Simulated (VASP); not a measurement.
# Timings for ScH11O6Br2: PBE and r²SCAN

The system is a periodic cell of composition ScH11O6Br2. A run at the r²SCAN level (40 atoms, 3×3×3 k mesh) took 31 min in VASP, with 4 MPI ranks on an Intel Xeon Platinum 8375C (Ice Lake).

Cell: 40 atoms, space group P-1, edges of 7.606, 8.499 and 8.785 Å, angles of 96.3°, 115° and 101.3°, 12.32 Å³ per atom. Single points with forces, stress and field gradients, run with VASP 6.6.1. Settings: a 3×3×3 k mesh; no spin polarisation.
- PBE (plane waves to 520 eV with PAW (Br, H, O, Sc_sv)): 13 min with 1 MPI rank on an Intel Xeon 6975P-C (Granite Rapids); gap 4.15 eV, pressure −0.1 GPa, largest force 0.106 eV/Å
- r²SCAN (plane waves to 580 eV with PAW (Br, H, O, Sc_sv)): 31 min with 4 MPI ranks on an Intel Xeon Platinum 8375C (Ice Lake); gap 4.66 eV, pressure −2.2 GPa, largest force 0.457 eV/Å

No cost ratio is given, since the runs differ in hardware and settings. The time of r²SCAN includes a first step with PBE, which took 9.8 min.

Each step of the r²SCAN run was launched with `mpirun -np 4 vasp_std > vasp.out`.

Each time is the wall time of a single run on a host shared with other jobs, which makes it rough. Gaps are read on the k mesh, which can miss the band edges. The results hold for the settings shown, and need not be converged.
